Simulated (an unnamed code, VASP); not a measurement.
# MgS at 3 levels of theory: results, times and hardware

The system is a periodic cell of composition MgS. A run at the HSE06 level (32 atoms, 1×1×1 k mesh) needed 3.6 min in VASP, on one NVIDIA H100 GPU and 1 MPI rank on an AMD EPYC 7R13 (Zen 3).

Cell: 32 atoms, space group Fm-3m, edges of 9.058 Å, angles of 109.5°, 17.88 Å³ per atom. Single points, run with VASP 6.6.1. Settings: plane waves to 520 eV with PAW (Mg, S); no spin polarisation.

| Method | k mesh | Gap (eV) | Pressure (GPa) | Wall time | Hardware | Notes |
| --- | --- | --- | --- | --- | --- | --- |
| PBE | 2×2×2 shifted | 3.69 | −0.3 | 2.3 min | 1 MPI rank, AMD EPYC (Zen 5) |  |
| HSE06 | 1×1×1 | 3.75 | −1.9 | 3.6 min | 1 × NVIDIA H100 + 1 MPI rank, AMD EPYC 7R13 (Zen 3) | PRECFOCK = Fast |

No ratio is drawn from the two times, since the runs differ in hardware and settings. The time of HSE06 includes a first step with PBE, which took 35 s.

Starting cell: 32 atoms, space group P1, edges of 9.013 Å, angles of 109.5°, 17.61 Å³ per atom. Relaxation of the atoms, run with the unnamed code. Settings: plane waves to 500 eV with PAW; a 2×2×2 shifted k mesh; no spin polarisation. r²SCAN result: gap 4.44 eV.

Each step of the HSE06 run was launched with `mpirun -np 1 vasp_gam > vasp.out`.

Times are wall-clock times, each measured once on a shared host, where other jobs can slow it. Other jobs may have used the GPU too. Gaps are read on the k mesh, which can miss the band edges. The 1×1×1 mesh is coarse, and a denser one would cost more. The results hold for the settings shown, and need not be converged.
